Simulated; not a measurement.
# The cost of calculations on C2HFInO

C2HFInO (SMILES O=C(F)[CH][In]) has 6 atoms, and is taken here as neutral and with spin multiplicity 2. A run at the CCSD(T)/def2-SVP level (87 basis functions) finished in 56 s, on 2 threads of an Arm Neoverse N1. Every run below took under a minute.

Neighbour distances include: In–C 2.36 Å, C–F 1.35 Å, C–O 1.22 Å, C–C 1.43 Å. Single points, run with an electronic-structure code. Settings: unrestricted; core potential. Hardware for each run: 2 threads of an Arm Neoverse N1.

| Method | Basis | Energy (hartree) | Correlation energy (hartree) | Wall time | Notes |
| --- | --- | --- | --- | --- | --- |
| MP2 | def2-TZVPP (188 functions) | −440.93811 | −1.02259 | 51 s | 8 frozen orbitals |
| CCSD(T) | def2-SVP (87 functions) | −440.31578 | −0.70946 | 56 s | 8 frozen orbitals |

No ratio is drawn from the two times, since the runs differ in settings.

The CCSD(T)/def2-SVP run was launched with `dft run input.yaml --threads 2 --pin off --max-ram 4350MiB --events-out events.jsonl --progress --plain --runs-dir runs`.

Times are wall-clock times, each measured once on a host shared with other jobs, which makes it rough. The times of the program are those of a development build of December 2026. Unless noted, its times include a search for a lower state from other starts. The results hold for the settings shown, and need not be converged.
